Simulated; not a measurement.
The cost of calculations on CH4MoO3S

CH4MoO3S (SMILES C[O][Mo](=[O])([OH])=[S]) has 10 atoms, and is taken here as neutral and with spin multiplicity 1. A run at the CCSD(T)/def2-TZVPP level (278 basis functions) took 12 min, on 4 threads of an Arm Neoverse V2.

Neighbour distances include: Mo–S 2.12 Å, Mo–O 1.67 to 1.87 Å, C–O 1.41 Å, O–H 0.96 Å. Single points, computed with an electronic-structure code. Settings: core potential. Each run used 4 threads of an Arm Neoverse V2.

Method     Basis                       Energy (hartree)  Correlation energy (hartree)  HOMO–LUMO gap (eV)  Dipole (D)  Wall time  Notes
LDA        def2-TZVPP (278 functions)  −729.45854        –                             3.04                –           1.8 s
revPBE-D4  def2-TZVPP (278 functions)  −732.83943        –                             3.06                –           3.2 s
B97M-V     def2-TZVPP (278 functions)  −732.73042        –                             3.45                –           16 s
r²SCAN-D4  def2-TZVPP (278 functions)  −732.78713        –                             3.35                3.08        8.5 s      also forces
BHLYP-D4   def2-TZVPP (278 functions)  −732.60084        –                             6.86                –           5.5 s
HSE06-D4   def2-TZVPP (278 functions)  −732.42877        –                             4.17                –           5.5 s
PBE0-D4    def2-TZVPP (278 functions)  −732.44859        –                             4.95                –           4.8 s
B2PLYP     def2-TZVPP (278 functions)  −732.51231        –                             –                   –           11 s       9 frozen orbitals
MP2        def2-QZVPP (499 functions)  −731.90172        −1.82159                      –                   –           37 s       9 frozen orbitals
RPA@PBE    def2-TZVPP (278 functions)  −732.39603        −2.44594                      –                   –           11 s       9 frozen orbitals
CCSD(T)    def2-TZVPP (278 functions)  −731.77212        −1.72076                      –                   –           12 min     9 frozen orbitals

On like hardware and at like settings, B2PLYP/def2-TZVPP took about 6.0 times as long as LDA/def2-TZVPP, RPA@PBE/def2-TZVPP about 6.0 times and CCSD(T)/def2-TZVPP about 400 times. No ratio to LDA/def2-TZVPP is drawn for r²SCAN-D4/def2-TZVPP or MP2/def2-QZVPP, since the runs differ in settings.

The CCSD(T)/def2-TZVPP run was launched with:
    dft run in.yaml --threads 4 --pin off --events-out ev --progress --plain --max-ram 11315MiB

Each time is the wall time of a single run on a host shared with other jobs, which makes it rough. The times of the program are those of a development build of December 2026. Unless noted, its times include a search for a lower state from other starts. Results belong to these settings; their convergence is not shown here.
